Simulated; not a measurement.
# What PBE0 and RPA@PBE cost for CBr3F

CBr3F has 5 atoms, and is taken here with a charge of −1 and with spin multiplicity 2. A run at the RPA@PBE/x2c-TZVPall level (206 basis functions) needed 39 s, on 1 thread of an Arm Neoverse V2.

Neighbour distances: C–Br 1.93 Å, C–F 1.33 Å. Single point, run with an electronic-structure code. Settings: x2c-TZVPall (206 functions); unrestricted. RPA@PBE (29 frozen orbitals) took 39 s on 1 thread of an Arm Neoverse V2. Result: energy −7952.55183 hartree, correlation energy −1.87690 hartree.

Another geometry was used too. Neighbour distances: C–Br 1.96 Å, C–F 1.33 Å. Single point, run with an electronic-structure code. Settings: def2-TZVPD (248 functions); unrestricted; no search from other starts. PBE0 took 36 s on 2 threads of an Arm Neoverse N1. Result: energy −7859.45189 hartree.

The RPA@PBE/x2c-TZVPall run was launched with `dft run in.yaml --threads 1 --pin off --max-ram 3480MiB --events-out events.jsonl --progress --plain --runs-dir runs`.

Each time is the wall time of a single run on a shared host, where other jobs can slow it. The program was a development build of December 2026, and later builds may differ in speed. Unless noted, its times include a search for a lower state from other starts. The results hold for the settings shown, and need not be converged.
